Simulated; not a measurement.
# The cost of calculations on CH2P

CH2P has 4 atoms, and is taken here as neutral and with spin multiplicity 4, which need not be its ground state. A run at the CCSDT(Q)/cc-pVDZ level (42 basis functions) needed 18 s, on 1 thread of an Arm Neoverse V1. Every run below took under a minute.

Neighbour distances: C–P 1.62 Å, P–H 1.43 Å, C–H 1.08 Å. Single points, run with an electronic-structure code. Settings: unrestricted. Hardware for each run: 1 thread of an Arm Neoverse V1.

| Method | Basis | Energy (hartree) | Correlation energy (hartree) | Wall time | Notes |
| --- | --- | --- | --- | --- | --- |
| PBE | cc-pVDZ (42 functions) | −380.21684 | – | 1.5 s |  |
| B97M-V | cc-pVDZ (42 functions) | −380.34743 | – | 3.4 s |  |
| r²SCAN | cc-pVDZ (42 functions) | −380.38975 | – | 1.9 s |  |
| HF | cc-pVDZ (42 functions) | −379.60492 | – | 0.30 s |  |
| B3LYP | cc-pVDZ (42 functions) | −380.45231 | – | 1.1 s |  |
| PBE0 | cc-pVDZ (42 functions) | −380.25846 | – | 1.2 s |  |
| ωB97M-V | cc-pVDZ (42 functions) | −380.38441 | – | 4.6 s |  |
| B2PLYP | cc-pVDZ (42 functions) | −380.25375 | – | 1.4 s | 6 frozen orbitals |
| MP2 | STO-3G (16 functions) | −375.32664 | −0.04112 | 0.09 s | 6 frozen orbitals |
| RPA@PBE | cc-pVDZ (42 functions) | −379.94281 | −0.35724 | 2.2 s | 6 frozen orbitals |
| CCSD(T) | cc-pVDZ (42 functions) | −379.83703 | −0.23211 | 3.2 s | no frozen orbitals |
| CCSDT(Q) | cc-pVDZ (42 functions) | −379.82935 | −0.22443 | 18 s | 6 frozen orbitals |

No ratio to PBE/cc-pVDZ is drawn for the higher levels, because of different settings or searches for a lower state.

The CCSDT(Q)/cc-pVDZ run was launched with `dft run in.yaml --threads 1 --pin off --events-out ev --progress --plain --max-ram 2393MiB`.

Each time is the wall time of a single run on a host shared with other jobs, which makes it rough. The times of the program are those of a development build of December 2026. Unless noted, its times include a search for a lower state from other starts. The results hold for the settings shown, and need not be converged.
